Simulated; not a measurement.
# How long does CCSD(T) take for CH4AlFSi?

CH4AlFSi has 8 atoms, and is taken here as neutral and with spin multiplicity 1. A run at the CCSD(T)/def2-TZVPP level (202 basis functions) needed 66 s, on 2 threads of an Arm Neoverse V2. Every run below took under five minutes.

Neighbour distances include: Si–C 1.73 Å, Al–C 1.94 Å, C–F 1.36 Å, Si–H 1.47 to 1.48 Å. Single points, computed with an electronic-structure code. Settings: def2-TZVPP (202 functions). Each one ran with 2 threads of an Arm Neoverse V2.

| Method | Energy (hartree) | Correlation energy (hartree) | HOMO–LUMO gap (eV) | Wall time | Notes |
| --- | --- | --- | --- | --- | --- |
| PBE-D4 | −671.83314 | – | – | 2.6 s |  |
| r²SCAN-D4 | −672.14319 | – | – | 5.5 s |  |
| B3LYP-D4 | −672.32306 | – | – | 3.2 s |  |
| PBE0-D4 | −671.88218 | – | 4.65 | 3.7 s |  |
| ωB97M-V | −672.17542 | – | – | 11 s |  |
| CCSD(T) | −671.13836 | −0.67110 | – | 66 s | 12 frozen orbitals |

At the same numerical settings on the same kind of machine, r²SCAN-D4 took about 2.1 times as long as PBE-D4, ωB97M-V about 4.2 times and CCSD(T) about 25 times.

The CCSD(T) run was launched with `dft run in.yaml --threads 2 --pin off --events-out ev --progress --plain --max-ram 4352MiB`.

Times are wall-clock times, each measured once on a host shared with other jobs, which makes it rough. The times of the program are those of a development build of December 2026. Unless noted, its times include a search for a lower state from other starts. The results hold for the settings shown, and need not be converged.
